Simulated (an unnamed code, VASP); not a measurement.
Timings for Hf: PBE, HSE06 and more

The system is a periodic cell of composition Hf. A run at the HSE06 level (1 atom, 1×1×1 k mesh) took 22 s in the unnamed code, on 4 threads of an Arm Neoverse V2.

Cell: 1 atom, edges of 14.000, 14.400 and 14.800 Å, angles of 90°. Single points, run with the unnamed code. Settings: a 1×1×1 k mesh; spin-polarised; symmetry off. Each one ran with 4 threads of an Arm Neoverse V2.

Method  Basis                      Gap (eV)  Net moment (μB)  Wall time  Notes
PBE     PAW (another set), 420 eV  0.62      2.00             25 s
revPBE  PAW (another set), 420 eV  0.72      2.00             23 s
r²SCAN  PAW (another set), 500 eV  1.40      2.00             20 min
HSE06   PAW (another set), 420 eV  2.20      2.00             22 s       also fields on a grid
PBE0    PAW (another set), 420 eV  2.98      2.00             22 s

No ratio to PBE is drawn for r²SCAN, HSE06 or PBE0, because of different settings or searches for a lower state. From PBE to HSE06 the gap goes from 0.62 to 2.20 eV.

The cell is the same as above. Single points with populations, run with VASP 6.6.1. Settings: a 1×1×1 k mesh; spin-polarised; symmetry off.

Method   Basis                Gap (eV)  Net moment (μB)
PBE      PAW (Hf_pv), 400 eV  0.61      2.00
r²SCAN   PAW (Hf_pv), 440 eV  1.38      2.00
r²SCAN0  PAW (Hf_pv), 440 eV  3.51      2.00

The HSE06 run was launched with:
    dft run input.yaml --threads 4 --pin off --max-ram 10240MiB --backend cpu --events-out ev --progress --plain --runs-dir out

Times are wall-clock times, each measured once on a host shared with other jobs, which makes it rough. The times of the unnamed code are those of a development build of December 2026. With spin, its times can include a search for a lower state. Gaps lie between the cell's highest filled and lowest empty level on the k mesh. The results hold for the settings shown, and need not be converged.
